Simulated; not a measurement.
# Timings for CH4OSi: HF and r²SCAN

CH4OSi has 7 atoms, and is taken here with a charge of −1 and with spin multiplicity 2. A run at the r²SCAN-D4/def2-SVPD level (99 basis functions) took 2.6 s, on 2 threads of an Arm Neoverse V2.

Neighbour distances: C–O 1.45 Å, Si–H 1.57 Å, O–H 0.97 Å, C–H 1.12 Å. No bond of normal length joins CH3O and SiH, which come within 2.17 Å. Single points, computed with an electronic-structure code. Settings: unrestricted. Each run used 2 threads of an Arm Neoverse V2.
- r²SCAN-D4 (def2-SVPD, 99 functions; no search from other starts): 2.6 s; energy −404.84186 hartree
- HF (STO-3G, 23 functions): 0.14 s; energy −398.76988 hartree

No ratio is drawn from the two times, since the runs differ in settings. ⟨S²⟩ of the unrestricted determinant reaches 0.91, against 0.75 for a pure spin state.

The r²SCAN-D4/def2-SVPD run was launched with `dft run input.yaml --threads 2 --pin off --max-ram 4350MiB --events-out events.jsonl --progress --plain --runs-dir runs`.

Each time is the wall time of a single run on a shared host, where other jobs can slow it. The times of the program are those of a development build of December 2026. Unless noted, its times include a search for a lower state from other starts. The results hold for the settings shown, and need not be converged.
